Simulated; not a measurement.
# AlSiH5O2Cl2 at 2 levels of theory: results, times and hardware

AlSiH5O2Cl2 has 11 atoms, and is taken here as neutral and with spin multiplicity 1. A geometry optimisation at the PBE0-D4/def2-SVP level (125 basis functions) finished in 43 s, on 4 threads of an Arm Neoverse V2.

Neighbour distances at the start include: Al–Cl 2.08 to 2.09 Å, Si–O 1.67 Å, Al–O 1.75 Å, Si–H 1.49 Å. No bond of normal length joins AlSiH3OCl2 and H2O, which come within 2.21 Å. Geometry optimisation, run with an electronic-structure code. Settings: def2-SVP (125 functions). PBE0-D4 took 43 s on 4 threads of an Arm Neoverse V2. Result: energy −1604.78641 hartree, dipole 4.84 D.

Neighbour distances at the start include: Al–Cl 2.10 Å, Si–O 1.67 Å, Al–O 1.75 Å, Si–H 1.50 Å. No bond of normal length joins AlSiH3OCl2 and H2O, which come within 2.21 Å. Geometry optimisation, computed with an electronic-structure code. Settings: 6-31G* (116 functions). PBE-D4 took 37 s on 4 threads of an Arm Neoverse V2. Result: energy −1605.13826 hartree, dipole 4.74 D.

The PBE0-D4/def2-SVP run was launched with `dft run input.yaml --threads 4 --pin off --max-ram 5120MiB --backend cpu --events-out ev --progress --plain --runs-dir out`.

Each time is the wall time of a single run on a host shared with other jobs, which makes it rough. The times of the program are those of a development build of December 2026. Unless noted, its times include a search for a lower state from other starts. The results hold for the settings shown, and need not be converged.
